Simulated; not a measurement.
GeNHO: results and run times by method

GeNHO has 4 atoms, and is taken here as neutral and with spin multiplicity 5, which need not be its ground state. A run at the RPA@PBE/cc-pVDZ level (60 basis functions) took 2.3 s, on 1 thread of an AMD EPYC 7R13 (Zen 3). Every run below took under a minute.

Neighbour distances: Ge–N 1.90 Å, N–O 1.26 Å, N–H 1.03 Å. Single points, run with an electronic-structure code. Settings: cc-pVDZ (60 functions); unrestricted. Each one ran with 1 thread of an AMD EPYC 7R13 (Zen 3).

Method   Energy (hartree)  Correlation energy (hartree)  Dipole (D)  Wall time  Notes
LDA      −2203.20491       –                             –           0.67 s
PBE      −2206.90352       –                             –           1.4 s
r²SCAN   −2207.27679       –                             2.68        3.8 s      also forces
HF       −2205.05801       –                             –           2.8 s
B3LYP    −2207.38786       –                             –           2.0 s
PBE0     −2206.94561       –                             2.72        2.8 s      also forces
ωB97M-V  −2207.18470       –                             2.93        10 s       also forces
B2PLYP   −2206.81026       –                             –           4.1 s      16 frozen orbitals
RPA@PBE  −2205.63433       −0.62365                      –           2.3 s      16 frozen orbitals

No ratio to PBE is drawn for the higher levels, because of different settings or searches for a lower state.

The RPA@PBE run was launched with:
    dft run in.yaml --threads 1 --pin off --events-out ev --progress --plain --max-ram 4096MiB --backend cpu

Times are wall-clock times, each measured once on a shared host, where other jobs can slow it. The program was a development build of December 2026, and later builds may differ in speed. Unless noted, its times include a search for a lower state from other starts. The results hold for the settings shown, and need not be converged.
